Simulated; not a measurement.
# Timings for YIn3O6: PBEsol and HSE06

The system is a periodic cell of composition YIn3O6. A run at the HSE06 level (80 atoms, 1×1×1 shifted k mesh) needed 89 s, on one NVIDIA H100 GPU and 4 threads of an AMD EPYC 7R13 (Zen 3). Every run below took under five minutes.

Cell: 80 atoms, space group P1, edges of 10.265 Å, angles of 90°, 13.52 Å³ per atom. Single point with forces, populations and analysis of states, computed with an electronic-structure code. Settings: plane waves to 420 eV with PAW; a 1×1×1 shifted k mesh; no spin polarisation; symmetry off. HSE06 took 89 s on one NVIDIA H100 GPU and 4 threads of an AMD EPYC 7R13 (Zen 3). Result: gap 4.02 eV, largest force 0.201 eV/Å.

Starting cell: 80 atoms, space group P1, edges of 10.257 Å, angles of 90°, 13.49 Å³ per atom. Relaxation of the atoms and part of the cell, run with an electronic-structure code. Further output: populations and fields on a grid. Settings: plane waves to 420 eV with PAW; a 1×1×1 shifted k mesh; no spin polarisation; symmetry off. PBEsol took 43 s on one NVIDIA H100 GPU and 4 threads of an AMD EPYC 7R13 (Zen 3). Result: relaxed volume 13.52 Å³/atom, gap 2.51 eV.

The HSE06 run was launched with `dft run in.yaml --threads 4 --pin off --max-ram 61750MiB --runs-dir r --events-out ev --progress --plain --backend cuda --devices 0, --max-vram 37GiB`.

Each time is the wall time of a single run on a shared host, where other jobs can slow it. Other jobs may have used the GPU too. The times of the program are those of a development build of December 2026. Gaps are read on the k mesh, which can miss the band edges. The results hold for the settings shown, and need not be converged.
